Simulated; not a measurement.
# How long does r²SCAN take for CH3BClGa?

CH3BClGa has 7 atoms, and is taken here as neutral and with spin multiplicity 1. A run at the r²SCAN-D4/def2-SVP level (93 basis functions) finished in 1.5 s, on 2 threads of an Arm Neoverse V1. Every run below took under ten seconds.

Neighbour distances: Ga–Cl 2.19 Å, B–C 1.38 Å, C–H 1.08 Å, B–H 1.15 Å. No bond of normal length joins CH3B and GaCl, which come within 3.00 Å. Single points, computed with an electronic-structure code. Each run used 2 threads of an Arm Neoverse V1.

| Method | Basis | Energy (hartree) | Wall time | Notes |
| --- | --- | --- | --- | --- |
| r²SCAN-D4 | def2-SVP (93 functions) | −2449.27838 | 1.5 s | no search from other starts |
| HF | STO-3G (40 functions) | −2418.89398 | 0.60 s |  |

No ratio is drawn from the two times, since the runs differ in settings.

The r²SCAN-D4/def2-SVP run was launched with `dft run input.yaml --threads 2 --pin off --max-ram 4350MiB --events-out events.jsonl --progress --plain --runs-dir runs`.

Each time is the wall time of a single run on a shared host, where other jobs can slow it. The program was a development build of December 2026, and later builds may differ in speed. Unless noted, its times include a search for a lower state from other starts. The results hold for the settings shown, and need not be converged.
